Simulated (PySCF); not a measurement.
C5H8F2OS: results and run times by method

C5H8F2OS (SMILES O=S1CCC(C(F)F)C1) has 17 atoms, and is taken here as neutral and with spin multiplicity 1. An NMR calculation at the PBE0/pcSseg-1 level (200 basis functions) needed 42 s in PySCF, on 1 thread of an Intel Xeon Platinum 8259CL (Cascade Lake).

Neighbour distances include: S–O 1.46 Å, C–S 1.87 Å, C–F 1.35 to 1.36 Å, C–C 1.51 to 1.53 Å. NMR calculations, run with PySCF 2.14.0 (with in-house routines). Settings: pcSseg-1 (200 functions); density fitting. Hardware for each run: 1 thread of an Intel Xeon Platinum 8259CL (Cascade Lake).

Method  Mean C shielding (ppm)  Mean H shielding (ppm)  HOMO–LUMO gap (eV)  Wall time  Notes
KT2     119.8                   28.47                   5.00                39 s       continuum solvent, cyclohexane
PBE0    122.0                   28.69                   7.18                42 s

No cost ratio is given, since the runs differ in settings.

Times are wall-clock times, each measured once on a shared host, where other jobs can slow it. Results belong to these settings; their convergence is not shown here.
